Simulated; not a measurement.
# GeAsH4 at 11 levels of theory: results, times and hardware

GeAsH4 has 6 atoms, and is taken here as neutral and with spin multiplicity 2. A run at the CCSDT(Q)/cc-pVDZ level (74 basis functions) took 4.4 min, on 1 thread of an Intel Xeon at 2.5 GHz.

Neighbour distances: Ge–As 2.42 Å, As–H 1.52 Å, Ge–H 1.55 Å. Single points, run with an electronic-structure code. Settings: cc-pVDZ (74 functions); unrestricted. Each run used 1 thread of an Intel Xeon at 2.5 GHz.

| Method | Energy (hartree) | Correlation energy (hartree) | Wall time | Notes |
| --- | --- | --- | --- | --- |
| PBE | −4314.52139 | – | 6.0 s |  |
| B97M-V | −4314.37270 | – | 22 s |  |
| r²SCAN | −4315.16016 | – | 12 s |  |
| HF | −4311.80364 | – | 7.5 s |  |
| B3LYP | −4315.27502 | – | 11 s |  |
| PBE0 | −4314.64691 | – | 11 s |  |
| ωB97M-V | −4314.92302 | – | 34 s |  |
| B2PLYP | −4314.33068 | – | 12 s | 28 frozen orbitals |
| RPA@PBE | −4312.16177 | −0.39776 | 9.0 s | 28 frozen orbitals |
| CCSD(T) | −4312.04846 | −0.24482 | 16 s | 28 frozen orbitals |
| CCSDT(Q) | −4312.04994 | −0.24629 | 4.4 min | 28 frozen orbitals |

No ratio to PBE is drawn for the higher levels, because of searches for a lower state. CCSDT(Q) lies 1.48 millihartree below CCSD(T).

The CCSDT(Q) run was launched with `dft run in.yaml --threads 1 --pin off --events-out ev --progress --plain --max-ram 2393MiB`.

Times are wall-clock times, each measured once on a host shared with other jobs, which makes it rough. The times of the program are those of a development build of December 2026. Unless noted, its times include a search for a lower state from other starts. Results belong to these settings; their convergence is not shown here.
